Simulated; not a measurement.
# What PBE and PBE0 cost for C10H12O2Zr

C10H12O2Zr has 25 atoms, and is taken here with a charge of −1 and with spin multiplicity 2. A run at the PBE0-D4/def2-SVP level (259 basis functions) finished in 57 s, on 4 threads of an Arm Neoverse V1. Every run below took under a minute.

Neighbour distances include: Zr–O 2.00 Å, Zr–C 2.55 to 2.57 Å, C–C 1.42 to 1.43 Å, O–H 0.96 Å. Single points, run with an electronic-structure code. Settings: def2-SVP (259 functions); unrestricted; no search from other starts; core potential. Each one ran with 4 threads of an Arm Neoverse V1.

| Method | Energy (hartree) | Wall time | Notes |
| --- | --- | --- | --- |
| PBE-D4 | −584.90799 | 23 s | started from an earlier run |
| BHLYP-D4 | −585.12079 | 44 s | started from an earlier run |
| PBE0-D4 | −584.92088 | 57 s |  |

No ratio to PBE-D4 is drawn for BHLYP-D4 or PBE0-D4, because of different settings or a start from an earlier run. The highest filled level lies above zero in at least one run, where the extra charge is then held only by the finite basis.

The PBE0-D4 run was launched with `dft run in.yaml --threads 4 --pin off --events-out ev --progress --plain --max-ram 6963MiB`.

Times are wall-clock times, each measured once on a host shared with other jobs, which makes it rough. The times of the program are those of a development build of December 2026. The results hold for the settings shown, and need not be converged.
